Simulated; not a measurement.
# How long does r²SCAN take for Nb3MoTe8?

The system is a crystal of composition Nb3MoTe8. A run at the r²SCAN level (12 atoms, 6×6×6 k mesh) needed 8.5 min, on 4 threads of an Arm Neoverse V1. Every run below took under ten minutes.

Cell: 12 atoms, space group P-3m1, edges of 7.266, 7.266 and 7.757 Å, angles of 90°, 90° and 120°, 29.55 Å³ per atom. Single points with forces, stress and populations, computed with an electronic-structure code. Settings: spin-polarised. Each run used 4 threads of an Arm Neoverse V1.
- PBE (plane waves to 420 eV with PAW; 3×3×2 mesh): 20 s; no gap, pressure 0.1 GPa, largest force 0.051 eV/Å, net moment 1.18 μB
- r²SCAN (plane waves to 500 eV with PAW; 6×6×6 mesh; also bands on a path, DOS and fields on a grid): 8.5 min; no gap, pressure 0.2 GPa, largest force 0.202 eV/Å, net moment 1.66 μB

No cost ratio is given, since the runs differ in settings.

The r²SCAN run was launched with `dft run input.yaml --threads 4 --pin off --max-ram 8192MiB --backend cpu --events-out ev --progress --plain --runs-dir out`.

Times are wall-clock times, each measured once on a host shared with other jobs, which makes it rough. The program was a development build of December 2026, and later builds may differ in speed. With spin, its times can include a search for a lower state. Some runs may not have reached the lowest state. Results belong to these settings; their convergence is not shown here.
